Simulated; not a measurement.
# Si2H4O2 at 10 levels of theory: results, times and hardware

Si2H4O2 has 8 atoms, and is taken here as neutral and with spin multiplicity 1. A run at the RPA@PBE/def2-TZVPP level (202 basis functions) finished in 13 s, on 2 threads of an Arm Neoverse V1. Every run below took under a minute.

Neighbour distances: Si–O 1.59 to 1.69 Å, Si–H 1.48 to 1.51 Å, O–H 0.96 Å. Single points, run with an electronic-structure code. Each one ran with 2 threads of an Arm Neoverse V1.

| Method | Basis | Energy (hartree) | Correlation energy (hartree) | HOMO–LUMO gap (eV) | Dipole (D) | Wall time | Notes |
| --- | --- | --- | --- | --- | --- | --- | --- |
| LDA | def2-TZVPP (202 functions) | −728.54128 | – | 0.83 | – | 2.6 s |  |
| BLYP-D4 | def2-TZVPP (202 functions) | −731.94182 | – | 0.82 | – | 5.0 s |  |
| B97M-V | def2-TZVPP (202 functions) | −731.75046 | – | 0.87 | – | 19 s |  |
| r²SCAN-D4 | def2-TZVPP (202 functions) | −731.81873 | – | 0.90 | 2.00 | 12 s | also forces |
| HSE06-D4 | def2-TZVPP (202 functions) | −731.51218 | – | 1.20 | – | 3.8 s |  |
| PBE0-D4 | def2-TZVPP (202 functions) | −731.53074 | – | 1.88 | – | 3.5 s |  |
| r²SCANh-D4 | def2-TZVPP (202 functions) | −731.80030 | – | 1.31 | – | 6.5 s |  |
| PBE-QIDH | def2-TZVPP (202 functions) | −731.32993 | – | – | – | 6.0 s | 12 frozen orbitals |
| MP2 | def2-QZVPP (374 functions) | −730.81310 | −0.80100 | – | – | 38 s | 12 frozen orbitals |
| RPA@PBE | def2-TZVPP (202 functions) | −731.13219 | −1.20532 | – | – | 13 s | 12 frozen orbitals |

At the same numerical settings on the same kind of machine, PBE0-D4/def2-TZVPP took about 1.3 times as long as LDA/def2-TZVPP, PBE-QIDH/def2-TZVPP about 2.3 times and RPA@PBE/def2-TZVPP about 5.0 times. No ratio to LDA/def2-TZVPP is drawn for r²SCAN-D4/def2-TZVPP or MP2/def2-QZVPP, since the runs differ in settings.

The RPA@PBE/def2-TZVPP run was launched with `dft run in.yaml --threads 2 --pin off --events-out ev --progress --plain --max-ram 4352MiB`.

Times are wall-clock times, each measured once on a host shared with other jobs, which makes it rough. The program was a development build of December 2026, and later builds may differ in speed. Unless noted, its times include a search for a lower state from other starts. Results belong to these settings; their convergence is not shown here.
